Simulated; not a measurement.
# PNH at 12 levels of theory: results, times and hardware

PNH has 3 atoms, and is taken here with a charge of +1 and with spin multiplicity 3, which need not be its ground state. A run at the CCSD(T)/def2-QZVPP level (157 basis functions) took 45 s, on 4 threads of an Intel Xeon 6975P-C (Granite Rapids).

Neighbour distances: P–N 1.54 Å, N–H 1.02 Å. Single points, run with an electronic-structure code.

| Method | Basis | Energy (hartree) | Correlation energy (hartree) | Wall time | Hardware | Notes |
| --- | --- | --- | --- | --- | --- | --- |
| PBE | 6-31G (24 functions) | −395.93427 | – | 1.4 s | 1 thread, AMD EPYC 7R13 (Zen 3) | unrestricted |
| r²SCAN | 6-31G (24 functions) | −396.09630 | – | 1.0 s | 1 thread, AMD EPYC 7R13 (Zen 3) | unrestricted |
| HF | 6-31G (24 functions) | −395.26873 | – | 0.66 s | 1 thread, AMD EPYC 7R13 (Zen 3) | unrestricted |
| B3LYP | 6-31G (24 functions) | −396.17088 | – | 0.73 s | 1 thread, AMD EPYC 7R13 (Zen 3) | unrestricted |
| PBE0 | 6-31G (24 functions) | −395.95725 | – | 0.55 s | 1 thread, AMD EPYC 7R13 (Zen 3) | unrestricted |
| ωB97M-V | 6-31G (24 functions) | −396.11252 | – | 3.6 s | 1 thread, AMD EPYC 7R13 (Zen 3) | unrestricted |
| B2PLYP | 6-31G (24 functions) | −395.94052 | – | 1.2 s | 1 thread, AMD EPYC 7R13 (Zen 3) | 6 frozen orbitals; unrestricted |
| RPA@PBE | 6-31G (24 functions) | −395.48795 | −0.24492 | 2.5 s | 1 thread, AMD EPYC 7R13 (Zen 3) | 6 frozen orbitals; unrestricted |
| CCSD(T) | 6-31G (24 functions) | −395.42174 | −0.15301 | 1.3 s | 1 thread, AMD EPYC 7R13 (Zen 3) | 6 frozen orbitals; unrestricted |
| CCSD(T) | def2-QZVPP (157 functions) | −395.73632 | −0.32105 | 45 s | 4 threads, Intel Xeon 6975P-C (Granite Rapids) | 6 frozen orbitals; unrestricted |
| CCSDT(Q) | 6-31G (24 functions) | −395.42552 | −0.15679 | 4.2 s | 1 thread, AMD EPYC 7R13 (Zen 3) | 6 frozen orbitals; unrestricted |
| CCSDTQ | 6-31G (24 functions) | −395.42540 | −0.15666 | 37 s | 1 × NVIDIA H100 + 2 threads, AMD EPYC 7R13 (Zen 3) | 6 frozen orbitals; unrestricted |
| full CI | 6-31G (24 functions) | −395.42545 | – | 19 s | 1 × NVIDIA H100 + 2 threads, AMD EPYC 7R13 (Zen 3) | 6 frozen orbitals; restricted open-shell |

No ratio to PBE/6-31G is drawn for the higher levels, because of different hardware or settings or searches for a lower state. CCSDTQ/6-31G lies 3.66 millihartree below CCSD(T)/6-31G. The T1 diagnostic reaches 0.050, so coupled cluster is less dependable here than usual.

The CCSD(T)/def2-QZVPP run was launched with `dft run in.yaml --threads 4 --pin off --events-out ev --progress --plain --max-ram 9574MiB`.

Times are wall-clock times, each measured once on a host shared with other jobs, which makes it rough. Other jobs may have used the GPU too. The program was a development build of December 2026, and later builds may differ in speed. Unless noted, its times include a search for a lower state from other starts. Results belong to these settings; their convergence is not shown here.
